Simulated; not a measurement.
# Hf5Ga3 at 2 levels of theory: results, times and hardware

The system is a crystal of composition Hf5Ga3. A relaxation of cell and atoms at the r²SCAN level (16 atoms, 5×5×6 k mesh) needed 4.5 min, on 6 threads of an Intel Xeon Platinum 8259CL (Cascade Lake).

Starting cell: 16 atoms, space group P6_3/mcm, edges of 7.962, 7.962 and 5.677 Å, angles of 90°, 90° and 120°, 19.48 Å³ per atom. Relaxations of cell and atoms, computed with an electronic-structure code. Settings: no spin polarisation.
- PBE (plane waves to 420 eV with PAW; 3×3×4 mesh): 4.8 min on 1 thread of an Arm Neoverse V2; relaxed volume 19.79 Å³/atom, no gap
- r²SCAN (plane waves to 500 eV with PAW (an earlier set); 5×5×6 mesh): 4.5 min on 6 threads of an Intel Xeon Platinum 8259CL (Cascade Lake); relaxed volume 19.49 Å³/atom, no gap

No cost ratio is given, since the runs differ in hardware and settings.

The r²SCAN run was launched with `dft run input.yaml --threads 6 --pin off --max-ram 14336MiB --backend cpu --events-out ev --progress --plain --runs-dir out`.

Each time is the wall time of a single run on a shared host, where other jobs can slow it. The program was a development build of December 2026, and later builds may differ in speed. Results belong to these settings; their convergence is not shown here.
